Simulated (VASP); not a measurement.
# WCr: results and run times by method

The system is a crystal of composition WCr. A run at the PBE0 level (2 atoms, 4×4×4 k mesh) took 8.7 min in VASP, with 1 MPI rank on an Intel Xeon Platinum 8488C (Sapphire Rapids).

Cell: 2 atoms, space group Fm-3m, edges of 3.306 Å, angles of 60°, 12.77 Å³ per atom. Single points, run with VASP 6.6.1. Settings: no spin polarisation.

| Method | Basis | k mesh | Gap (eV) | Pressure (GPa) | Wall time | Hardware | Notes |
| --- | --- | --- | --- | --- | --- | --- | --- |
| PBE | PAW (Cr_pv, W_sv), 500 eV | 7×7×7 | none | 56.8 | 5.3 s | 1 MPI rank, Intel Xeon Platinum 8481C (Sapphire Rapids) |  |
| PBE0 | PAW (Cr_pv, W_sv), 400 eV | 4×4×4 | none | 52.8 | 8.7 min | 1 MPI rank, Intel Xeon Platinum 8488C (Sapphire Rapids) | also fields on a grid |

No ratio is drawn from the two times, since the runs differ in hardware and settings. The time of PBE0 includes a first step with PBE, which took 4.9 s. A busy host probably lengthened the run of PBE0.

Each step of the PBE0 run was launched with `mpirun -np 1 vasp_std > vasp.out`.

Times are wall-clock times, each measured once on a host shared with other jobs, which makes it rough. The 4×4×4 mesh is coarse, and a denser one would cost more. Results belong to these settings; their convergence is not shown here.
